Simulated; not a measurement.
# Timings for CaBe2N2: PBE and r²SCAN

The system is a crystal of composition CaBe2N2. A run at the r²SCAN level (10 atoms, 7×7×7 k mesh) finished in 2.5 min, on 1 thread of an Intel Xeon 6975P-C (Granite Rapids), building on an earlier run. Every run below took under five minutes.

Starting cell: 10 atoms, space group I4/mcm, edges of 5.215 Å, angles of 115.8°, 115.8° and 97.5°, 10.57 Å³ per atom. Relaxation of cell and atoms, computed with an electronic-structure code. Settings: plane waves to 420 eV with PAW; an 8×8×8 k mesh; no spin polarisation. PBE took 51 s on 1 thread of an Arm Neoverse V1. Result: relaxed volume 10.67 Å³/atom, gap 2.46 eV.

Another cell: 10 atoms, space group I4/mcm, edges of 5.240 Å, angles of 115.7°, 115.7° and 97.6°, 10.73 Å³ per atom. Single point with forces, stress, bands on a path, DOS, Bader charges, populations and fields on a grid, run with an electronic-structure code. Settings: plane waves to 500 eV with PAW; a 7×7×7 k mesh; no spin polarisation; started from an earlier run. r²SCAN took 2.5 min on 1 thread of an Intel Xeon 6975P-C (Granite Rapids). Result: gap 3.03 eV, pressure −2.9 GPa, largest force 1.376 eV/Å.

The forces show that the atoms are well away from equilibrium.

The r²SCAN run was launched with `dft run input.yaml --threads 1 --pin off --max-ram 2560MiB --backend cpu --events-out ev --progress --plain --runs-dir out`.

Each time is the wall time of a single run on a host shared with other jobs, which makes it rough. The program was a development build of December 2026, and later builds may differ in speed. Gaps are read on the k mesh, which can miss the band edges. Results belong to these settings; their convergence is not shown here.
